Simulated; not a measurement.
In3AlN4: results and run times by method

The system is a crystal of composition In3AlN4. A run at the HSE06 level (8 atoms, 4×4×4 k mesh) took 2.1 min, on 4 threads of an Arm Neoverse V1. Every run below took under five minutes.

Cell: 8 atoms, space group Amm2, edges of 3.412, 5.942 and 5.942 Å, angles of 70.5°, 90° and 90°, 14.19 Å³ per atom. Single points with forces, stress and bands on a path, computed with an electronic-structure code. Settings: no spin polarisation. Hardware for each run: 4 threads of an Arm Neoverse V1.

Method  Basis        k mesh  Gap (eV)  Pressure (GPa)  Largest force (eV/Å)  Wall time  Notes
PBE     PAW, 420 eV  8×6×6   0.21      4.0             0.075                 15 s       also fields on a grid
r²SCAN  PAW, 500 eV  8×6×6   0.53      0.0             0.005                 30 s       also fields on a grid
HSE06   PAW, 420 eV  4×4×4   1.21      −1.2            0.165                 2.1 min
PBE0    PAW, 420 eV  4×4×4   1.86      −1.4            0.170                 2.0 min    also fields on a grid

No ratio to PBE is drawn for r²SCAN, HSE06 or PBE0, since the runs differ in settings.

Starting cell: 8 atoms, space group Amm2, edges of 3.444, 5.996 and 5.996 Å, angles of 70.5°, 90° and 90°, 14.59 Å³ per atom. Relaxation of cell and atoms, run with an electronic-structure code. Settings: plane waves to 500 eV with PAW; a 6×4×4 k mesh; no spin polarisation. r²SCAN took 38 s on 4 threads of an Arm Neoverse V1. Result: relaxed volume 14.19 Å³/atom, gap 0.53 eV.

The HSE06 run was launched with:
    dft run input.yaml --threads 4 --pin off --max-ram 6451MiB --backend cpu --events-out ev --progress --plain --runs-dir out

Each time is the wall time of a single run on a host shared with other jobs, which makes it rough. The program was a development build of December 2026, and later builds may differ in speed. Gaps are read on the k mesh, which can miss the band edges. Results belong to these settings; their convergence is not shown here.
